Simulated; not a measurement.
# C12H10N2Zr: results and run times by method

C12H10N2Zr has 25 atoms, and is taken here with a charge of +1 and with spin multiplicity 2. A run at the B3LYP-D4/def2-TZVP level (534 basis functions) finished in 7.0 s, on one NVIDIA H100 GPU and 2 threads of an AMD EPYC 7R13 (Zen 3), building on an earlier run. Every run below took under ten seconds.

Neighbour distances: Zr–C 2.24 to 2.53 Å, C–N 1.18 Å, C–C 1.42 to 1.43 Å, C–H 1.10 Å. Single points, computed with an electronic-structure code. Settings: def2-TZVP (534 functions); unrestricted; no search from other starts; density fitting; core potential. Each run used one NVIDIA H100 GPU and 2 threads of an AMD EPYC 7R13 (Zen 3).

| Method | Energy (hartree) | Wall time | Notes |
| --- | --- | --- | --- |
| PBE-D4 | −619.13062 | 6.5 s | started from an earlier run |
| B3LYP-D4 | −619.85641 | 7.0 s | started from an earlier run |
| PBE0-D4 | −619.12829 | 9.5 s |  |

No ratio to PBE-D4 is drawn for B3LYP-D4 or PBE0-D4, because of different settings or a start from an earlier run.

The B3LYP-D4 run was launched with `dft run in.yaml --threads 2 --pin off --events-out ev --progress --plain --max-ram 32768MiB --backend cuda --devices 0, --max-vram 18GiB`.

Each time is the wall time of a single run on a host shared with other jobs, which makes it rough. Other jobs may have used the GPU too. The times of the program are those of a development build of December 2026. The results hold for the settings shown, and need not be converged.
